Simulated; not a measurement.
# What HF and r²SCAN cost for GaPH6O

GaPH6O (SMILES P[OH+][GaH3-]) has 9 atoms, and is taken here as neutral and with spin multiplicity 1. A run at the r²SCAN-D4/def2-SVP level (94 basis functions) needed 3.3 s, on 1 thread of an Arm Neoverse V1. Every run below took under ten seconds.

Neighbour distances include: Ga–O 2.18 Å, P–O 1.71 Å, Ga–H 1.55 to 1.56 Å, P–H 1.40 to 1.41 Å. Single points, computed with an electronic-structure code. Hardware for each run: 1 thread of an Arm Neoverse V1.

| Method | Basis | Energy (hartree) | Wall time | Notes |
| --- | --- | --- | --- | --- |
| r²SCAN-D4 | def2-SVP (94 functions) | −2344.52327 | 3.3 s | no search from other starts |
| HF | STO-3G (38 functions) | −2315.11167 | 0.30 s |  |

No ratio is drawn from the two times, since the runs differ in settings.

The r²SCAN-D4/def2-SVP run was launched with `dft run input.yaml --threads 1 --pin off --max-ram 2610MiB --events-out events.jsonl --progress --plain --runs-dir runs`.

Times are wall-clock times, each measured once on a shared host, where other jobs can slow it. The times of the program are those of a development build of December 2026. Unless noted, its times include a search for a lower state from other starts. The results hold for the settings shown, and need not be converged.
